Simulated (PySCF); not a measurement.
# C7H8O2 at 2 levels of theory: results, times and hardware

C7H8O2 (SMILES O=C(O)C1C=CC=CC1) has 17 atoms, and is taken here as neutral and with spin multiplicity 1. An NMR calculation at the PBE0/pcSseg-1 level (193 basis functions) finished in 24 s in PySCF, on 1 thread of an Arm Neoverse V2. Every run below took under a minute.

Neighbour distances: C–O 1.20 to 1.34 Å, C–C 1.33 to 1.53 Å, O–H 0.97 Å, C–H 1.08 to 1.10 Å. NMR calculations, run with PySCF 2.14.0 (with in-house routines). Settings: pcSseg-1 (193 functions); density fitting. Hardware for each run: 1 thread of an Arm Neoverse V2.

| Method | Mean C shielding (ppm) | Mean H shielding (ppm) | HOMO–LUMO gap (eV) | Wall time | Notes |
| --- | --- | --- | --- | --- | --- |
| B97-D | 74.8 | 26.95 | 3.55 | 37 s |  |
| PBE0 | 76.2 | 26.76 | 5.45 | 24 s | also field gradients |

No ratio is drawn from the two times, since the runs differ in settings.

Each time is the wall time of a single run on a host shared with other jobs, which makes it rough. Results belong to these settings; their convergence is not shown here.
